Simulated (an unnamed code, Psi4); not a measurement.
# The cost of calculations on SiPH3F

SiPH3F (SMILES F[SiH-]P) has 6 atoms, and is taken here with a charge of −1 and with spin multiplicity 1.

Neighbour distances: Si–P 2.25 Å, Si–F 1.69 Å, P–H 1.37 to 1.38 Å, Si–H 1.51 Å. Single points, computed with Psi4 1.11.

| Method | Basis | Energy (hartree) | HOMO–LUMO gap (eV) | Wall time | Hardware | Notes |
| --- | --- | --- | --- | --- | --- | --- |
| PBE | STO-3G (26 functions) | −723.21276 | 5.67 | 5.1 s | 1 thread, Intel Xeon 6975P-C (Granite Rapids) | also forces |
| HF | def2-SVP (65 functions) | −730.60127 | 11.21 | 3.0 s | 1 thread, Intel Xeon Platinum 8488C (Sapphire Rapids) | also forces |
| B3LYP | 6-31G* (56 functions) | −732.53016 | 4.95 | 13 s | 1 thread, AMD EPYC 7R43 (Zen 3) |  |
| HSE06 | def2-SVPD (95 functions) | −731.97960 | 3.94 | 45 s | 1 thread, AMD EPYC 7R43 (Zen 3) |  |
| r²SCANh | may-cc-pVTZ (152 functions) | −734.80109 | 3.24 | 71 s | 1 thread, AMD EPYC 7B13 (Zen 3) | ZORA; density fitting |
| DSD-PBEP86 | def2-SVPD (95 functions) | −731.52934 | – | 29 s | 1 thread, AMD EPYC 7R43 (Zen 3) | 11 frozen orbitals; density fitting for correlation |

No ratio to PBE/STO-3G is drawn for the higher levels, since the runs differ in hardware and settings. The highest filled level lies above zero in at least one run, where the extra charge is then held only by the finite basis.

Another geometry was used too. Neighbour distances: Si–P 2.43 Å, Si–F 1.77 Å, P–H 1.45 Å, Si–H 1.57 Å. Single points, run with the unnamed code. Hardware for each run: 1 thread of an Intel Xeon 6975P-C (Granite Rapids).

| Method | Basis | Energy (hartree) | Correlation energy (hartree) | HOMO–LUMO gap (eV) | Notes |
| --- | --- | --- | --- | --- | --- |
| PBE0 | def2-TZVPD (153 functions) | −732.27913 | – | 4.64 | also forces |
| MP2 | def2-TZVPPD (187 functions) | −731.51485 | −0.54876 | – | 11 frozen orbitals |
| CCSD(T) | def2-SVPD (95 functions) | −731.12784 | −0.49817 | – | 11 frozen orbitals |

No ratio to PBE0/def2-TZVPD is drawn for MP2/def2-TZVPPD or CCSD(T)/def2-SVPD, since the runs differ in settings.

The CCSD(T)/def2-SVPD run was launched with `dft run input.yaml --threads 1 --pin off --max-ram 2610MiB --events-out events.jsonl --progress --plain --runs-dir runs`.

Times are wall-clock times, each measured once on a shared host, where other jobs can slow it. The unnamed code was a development build of December 2026. Results belong to these settings; their convergence is not shown here.
